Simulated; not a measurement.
# C8La at 4 levels of theory: results, times and hardware

C8La has 9 atoms, and is taken here with a charge of +1 and with spin multiplicity 1. A run at the CCSD(T)/def2-SVP level (144 basis functions) needed 39 s, on 4 threads of an Arm Neoverse V2, building on an earlier run. Every run below took under a minute.

Neighbour distances: La–C 2.48 to 3.13 Å, C–C 1.24 to 1.36 Å. Single points, run with an electronic-structure code. Settings: no search from other starts; core potential. Each one ran with 4 threads of an Arm Neoverse V2.

| Method | Basis | Energy (hartree) | Correlation energy (hartree) | HOMO–LUMO gap (eV) | Wall time | Notes |
| --- | --- | --- | --- | --- | --- | --- |
| PBE-D4 | def2-TZVP (288 functions) | −335.67233 | – | 2.04 | 3.9 s | started from an earlier run |
| r²SCAN-D4 | def2-TZVP (288 functions) | −335.85640 | – | 2.41 | 7.5 s | started from an earlier run |
| PBE0-D4 | def2-TZVP (288 functions) | −335.63270 | – | 3.56 | 5.5 s |  |
| CCSD(T) | def2-SVP (144 functions) | −334.55078 | −1.22209 | – | 39 s | 8 frozen orbitals; started from an earlier run |

No ratio to PBE-D4/def2-TZVP is drawn for r²SCAN-D4/def2-TZVP, PBE0-D4/def2-TZVP or CCSD(T)/def2-SVP, because of different settings or a start from an earlier run.

The CCSD(T)/def2-SVP run was launched with `dft run in.yaml --threads 4 --pin off --events-out ev --progress --plain --max-ram 4787MiB`.

Times are wall-clock times, each measured once on a host shared with other jobs, which makes it rough. The times of the program are those of a development build of December 2026. The results hold for the settings shown, and need not be converged.
